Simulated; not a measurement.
# The cost of calculations on GaCl2

The system is a periodic cell of composition GaCl2. A run at the PBE0 level (24 atoms, 4×2×2 k mesh) needed 6.8 min, on 6 threads of an Intel Xeon Platinum 8375C (Ice Lake). Every run below took under ten minutes.

Cell: 24 atoms, space group Pnna, edges of 7.230, 9.606 and 9.618 Å, angles of 90°, 27.83 Å³ per atom. Single points with forces, stress, DOS, Bader charges, populations and fields on a grid, computed with an electronic-structure code. Settings: no spin polarisation. Each run used 6 threads of an Intel Xeon Platinum 8375C (Ice Lake).

| Method | Basis | k mesh | Gap (eV) | Pressure (GPa) | Largest force (eV/Å) | Wall time | Notes |
| --- | --- | --- | --- | --- | --- | --- | --- |
| r²SCAN | PAW (an earlier set), 500 eV | 4×4×4 | 4.22 | 0.0 | 0.005 | 2.7 min | also bands on a path |
| PBE0 | PAW (an earlier set), 420 eV | 4×2×2 | 5.62 | 0.5 | 0.044 | 6.8 min |  |

No cost ratio is given, since the runs differ in settings.

Starting cell: 24 atoms, space group Pnna, edges of 7.223, 9.721 and 9.542 Å, angles of 90°, 27.92 Å³ per atom. Relaxation of cell and atoms, computed with an electronic-structure code. Settings: plane waves to 500 eV with PAW (an earlier set); a 4×4×4 k mesh; no spin polarisation. r²SCAN took 7.2 min on 6 threads of an Intel Xeon Platinum 8375C (Ice Lake). Result: relaxed volume 27.83 Å³/atom, gap 4.22 eV.

The PBE0 run was launched with `dft run input.yaml --threads 6 --pin off --max-ram 14336MiB --backend cpu --events-out ev --progress --plain --runs-dir out`.

Times are wall-clock times, each measured once on a shared host, where other jobs can slow it. The program was a development build of December 2026, and later builds may differ in speed. Gaps are read on the k mesh, which can miss the band edges. Results belong to these settings; their convergence is not shown here.
